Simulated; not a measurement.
# GeSiNH5F2 at 2 levels of theory: results, times and hardware

GeSiNH5F2 (SMILES F[SiH2][NH2+][GeH-][F]) has 10 atoms, and is taken here as neutral and with spin multiplicity 1. A run at the r²SCAN-D4/def2-SVP level (117 basis functions) finished in 2.4 s, on 2 threads of an Intel Xeon Platinum 8259CL (Cascade Lake).

Neighbour distances include: Ge–F 1.84 Å, Ge–N 2.35 Å, Si–F 1.62 Å, Si–N 1.76 Å. Single points, run with an electronic-structure code. Each run used 2 threads of an Intel Xeon Platinum 8259CL (Cascade Lake).

| Method | Basis | Energy (hartree) | HOMO–LUMO gap (eV) | Wall time | Notes |
| --- | --- | --- | --- | --- | --- |
| r²SCAN-D4 | def2-SVP (117 functions) | −2623.34400 | 4.31 | 2.4 s | no search from other starts |
| HF | STO-3G (47 functions) | −2590.07334 | – | 0.40 s |  |

No cost ratio is given, since the runs differ in settings.

The r²SCAN-D4/def2-SVP run was launched with `dft run input.yaml --threads 2 --pin off --max-ram 4350MiB --events-out events.jsonl --progress --plain --runs-dir runs`.

Each time is the wall time of a single run on a shared host, where other jobs can slow it. The program was a development build of December 2026, and later builds may differ in speed. Unless noted, its times include a search for a lower state from other starts. The results hold for the settings shown, and need not be converged.
